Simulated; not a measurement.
# CH3BClF: results and run times by method

CH3BClF has 7 atoms, and is taken here as neutral and with spin multiplicity 1. A run at the CCSD(T)/def2-TZVPP level (177 basis functions) took 43 s, on 2 threads of an Arm Neoverse V1. Every run below took under a minute.

Neighbour distances include: C–Cl 1.87 Å, B–Cl 2.15 Å, C–F 1.34 Å, B–C 1.55 Å. Single points, computed with an electronic-structure code. Each one ran with 2 threads of an Arm Neoverse V1.

| Method | Basis | Energy (hartree) | Correlation energy (hartree) | HOMO–LUMO gap (eV) | Dipole (D) | Wall time | Notes |
| --- | --- | --- | --- | --- | --- | --- | --- |
| LDA | def2-TZVPP (177 functions) | −622.07496 | – | 5.62 | – | 1.1 s |  |
| revPBE-D4 | def2-TZVPP (177 functions) | −624.73309 | – | 5.80 | – | 1.8 s |  |
| B97M-V | def2-TZVPP (177 functions) | −624.70676 | – | 6.50 | – | 9.0 s |  |
| r²SCAN-D4 | def2-TZVPP (177 functions) | −624.74138 | – | 6.41 | 1.29 | 4.2 s | also forces |
| HSE06-D4 | def2-TZVPP (177 functions) | −624.50981 | – | 7.48 | – | 2.8 s |  |
| PBE0-D4 | def2-TZVPP (177 functions) | −624.52588 | – | 8.27 | – | 2.3 s |  |
| r²SCANh-D4 | def2-TZVPP (177 functions) | −624.73178 | – | 7.33 | – | 4.4 s |  |
| B2PLYP | def2-TZVPP (177 functions) | −624.60591 | – | – | – | 4.3 s | 8 frozen orbitals |
| MP2 | def2-QZVPP (331 functions) | −624.07436 | −0.77437 | – | – | 13 s | 8 frozen orbitals |
| RPA@PBE | def2-TZVPP (177 functions) | −624.39283 | −1.16185 | – | – | 4.0 s | 8 frozen orbitals |
| CCSD(T) | def2-TZVPP (177 functions) | −624.05718 | −0.77717 | – | – | 43 s | 8 frozen orbitals |

With matching settings and hardware, B2PLYP/def2-TZVPP took about 3.9 times as long as LDA/def2-TZVPP, RPA@PBE/def2-TZVPP about 3.6 times and CCSD(T)/def2-TZVPP about 39 times. No ratio to LDA/def2-TZVPP is drawn for r²SCAN-D4/def2-TZVPP or MP2/def2-QZVPP, since the runs differ in settings.

The CCSD(T)/def2-TZVPP run was launched with `dft run in.yaml --threads 2 --pin off --events-out ev --progress --plain --max-ram 4352MiB`.

Each time is the wall time of a single run on a shared host, where other jobs can slow it. The program was a development build of December 2026, and later builds may differ in speed. Unless noted, its times include a search for a lower state from other starts. The results hold for the settings shown, and need not be converged.
